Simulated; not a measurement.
# What r²SCAN and CCSD(T) cost for C5H4O4

C5H4O4 (SMILES Cc1coc(=O)oc1=O) has 13 atoms, and is taken here as neutral and with spin multiplicity 1. A run at the CCSD(T)/def2-SVP level (146 basis functions) finished in 57 s, on 4 threads of an Arm Neoverse V1.

Neighbour distances: C–O 1.18 to 1.39 Å, C–C 1.34 to 1.49 Å, C–H 1.09 to 1.10 Å. Single points, computed with an electronic-structure code. Hardware for each run: 4 threads of an Arm Neoverse V1.

| Method | Basis | Energy (hartree) | Correlation energy (hartree) | Wall time | Notes |
| --- | --- | --- | --- | --- | --- |
| MP2 | def2-TZVPP (335 functions) | −493.01804 | −1.68696 | 14 s | 9 frozen orbitals |
| CCSD(T) | def2-SVP (146 functions) | −492.18917 | −1.43813 | 57 s | 9 frozen orbitals |

No ratio is drawn from the two times, since the runs differ in settings.

Another geometry was used too. Neighbour distances: C–O 1.18 to 1.39 Å, C–C 1.34 to 1.49 Å, C–H 1.08 to 1.09 Å. Single point, run with an electronic-structure code. Settings: def2-SVP (146 functions); no search from other starts. r²SCAN-D4 took 2.6 s on 4 threads of an Arm Neoverse V1. Result: energy −493.22533 hartree.

The CCSD(T)/def2-SVP run was launched with `dft run input.yaml --threads 4 --pin off --max-ram 7830MiB --events-out events.jsonl --progress --plain --runs-dir runs`.

Each time is the wall time of a single run on a host shared with other jobs, which makes it rough. The times of the program are those of a development build of December 2026. Unless noted, its times include a search for a lower state from other starts. Results belong to these settings; their convergence is not shown here.
